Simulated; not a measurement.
GaBH2SeSO at 11 levels of theory: results, times and hardware

GaBH2SeSO has 7 atoms, and is taken here as neutral and with spin multiplicity 1. A run at the CCSD(T)/def2-SVP level (120 basis functions) finished in 37 s, on 2 threads of an Intel Xeon at 2.5 GHz. Every run below took under a minute.

Neighbour distances include: Ga–S 2.19 Å, B–Se 1.95 Å, Ga–O 1.85 Å, Ga–B 2.34 Å. Single points, computed with an electronic-structure code. Each one ran with 2 threads of an Intel Xeon at 2.5 GHz.

Method     Basis                       Energy (hartree)  Correlation energy (hartree)  HOMO–LUMO gap (eV)  Dipole (D)  Wall time  Notes
LDA        def2-TZVPP (228 functions)  −4817.45796       –                             3.49                –           10 s
revPBE-D4  def2-TZVPP (228 functions)  −4825.65566       –                             3.64                –           11 s
B97M-V     def2-TZVPP (228 functions)  −4825.16317       –                             3.97                –           30 s
r²SCAN-D4  def2-TZVPP (228 functions)  −4825.98393       –                             4.10                2.73        21 s       also forces
HSE06-D4   def2-TZVPP (228 functions)  −4825.28724       –                             4.66                –           23 s
PBE0-D4    def2-TZVPP (228 functions)  −4825.29700       –                             5.42                –           17 s
ωB97X-V    def2-TZVPP (228 functions)  −4825.58668       –                             9.54                –           33 s
PBE-QIDH   def2-TZVPP (228 functions)  −4824.53752       –                             –                   –           27 s       25 frozen orbitals
MP2        def2-TZVPP (228 functions)  −4822.53045       −0.99333                      –                   –           19 s       25 frozen orbitals
RPA@PBE    def2-TZVPP (228 functions)  −4822.98589       −1.53738                      –                   –           16 s       25 frozen orbitals
CCSD(T)    def2-SVP (120 functions)    −4821.60753       −0.87448                      –                   –           37 s       25 frozen orbitals

At the same numerical settings on the same kind of machine, PBE-QIDH/def2-TZVPP took about 2.4 times as long as revPBE-D4/def2-TZVPP, MP2/def2-TZVPP about 1.7 times and RPA@PBE/def2-TZVPP about 1.4 times. No ratio to revPBE-D4/def2-TZVPP is drawn for r²SCAN-D4/def2-TZVPP or CCSD(T)/def2-SVP, since the runs differ in settings.

The CCSD(T)/def2-SVP run was launched with:
    dft run in.yaml --threads 2 --pin off --events-out ev --progress --plain --max-ram 4352MiB

Each time is the wall time of a single run on a shared host, where other jobs can slow it. The times of the program are those of a development build of December 2026. Unless noted, its times include a search for a lower state from other starts. Results belong to these settings; their convergence is not shown here.
